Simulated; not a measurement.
# SiF5 at 2 levels of theory: results, times and hardware

The system is a periodic cell of composition SiF5. A run at the r²SCAN level (12 atoms, 6×4×4 k mesh) needed 6.4 min, on 1 thread of an AMD EPYC 9R45 (Zen 5). Every run below took under ten minutes.

Cell: 12 atoms, edges of 4.988, 7.796 and 7.828 Å, angles of 61°, 89.4° and 89.9°, 22.19 Å³ per atom. Single points with forces and stress, computed with an electronic-structure code. Settings: no spin polarisation. Hardware for each run: 1 thread of an AMD EPYC 9R45 (Zen 5).
- PBE (plane waves to 420 eV with PAW; 4×2×2 mesh): 4.0 s; gap 3.59 eV, pressure 0.0 GPa, largest force 0.003 eV/Å
- r²SCAN (plane waves to 500 eV with PAW; 6×4×4 mesh; also bands on a path, DOS, populations and fields on a grid): 6.4 min; gap 4.49 eV, pressure −2.2 GPa, largest force 0.661 eV/Å

No cost ratio is given, since the runs differ in settings.

The r²SCAN run was launched with `dft run input.yaml --threads 1 --pin off --max-ram 2560MiB --backend cpu --events-out ev --progress --plain --runs-dir out`.

Each time is the wall time of a single run on a shared host, where other jobs can slow it. The program was a development build of December 2026, and later builds may differ in speed. Gaps are read on the k mesh, which can miss the band edges. Results belong to these settings; their convergence is not shown here.
